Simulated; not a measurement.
# What PBE and CCSD(T) cost for CH7AlOSn

CH7AlOSn (SMILES [CH3][AlH][SnH2][OH]) has 11 atoms, and is taken here as neutral and with spin multiplicity 1. A run at the CCSD(T)/def2-TZVPP level (252 basis functions) finished in 3.4 min, on 4 threads of an Arm Neoverse V1.

Neighbour distances include: Al–Sn 2.67 Å, Sn–O 1.99 Å, Al–C 1.95 Å, Sn–H 1.72 Å. Single points, computed with an electronic-structure code. Settings: core potential. Each one ran with 4 threads of an Arm Neoverse V1.

| Method | Basis | Energy (hartree) | Correlation energy (hartree) | HOMO–LUMO gap (eV) | Dipole (D) | Wall time | Notes |
| --- | --- | --- | --- | --- | --- | --- | --- |
| PBE-D4 | def2-TZVPP (252 functions) | −574.05446 | – | 3.56 | 0.97 | 2.7 s | also forces |
| r²SCAN-D4 | def2-TZVPP (252 functions) | −574.32509 | – | 4.07 | 1.02 | 5.5 s | also forces |
| PBE0-D4 | def2-TZVPP (252 functions) | −574.09693 | – | 5.36 | – | 3.3 s |  |
| ωB97M-V | def2-TZVPP (252 functions) | −574.20809 | – | 8.95 | 1.15 | 13 s | also forces |
| ωB97X-V | def2-TZVPP (252 functions) | −574.23945 | – | 9.42 | – | 8.5 s |  |
| B2PLYP | def2-TZVPP (252 functions) | −573.91576 | – | – | – | 6.0 s | 11 frozen orbitals |
| MP2 | def2-QZVPP (476 functions) | −573.24073 | −1.08669 | – | – | 21 s | 11 frozen orbitals |
| CCSD(T) | def2-TZVPP (252 functions) | −573.03644 | −0.89729 | – | – | 3.4 min | 11 frozen orbitals |

At the same numerical settings on the same kind of machine, r²SCAN-D4/def2-TZVPP took about 2.0 times as long as PBE-D4/def2-TZVPP, and ωB97M-V/def2-TZVPP about 4.6 times. No ratio to PBE-D4/def2-TZVPP is drawn for the other higher levels, since the runs differ in settings.

The CCSD(T)/def2-TZVPP run was launched with `dft run in.yaml --threads 4 --pin off --events-out ev --progress --plain --max-ram 10444MiB`.

Each time is the wall time of a single run on a host shared with other jobs, which makes it rough. The times of the program are those of a development build of December 2026. Unless noted, its times include a search for a lower state from other starts. The results hold for the settings shown, and need not be converged.
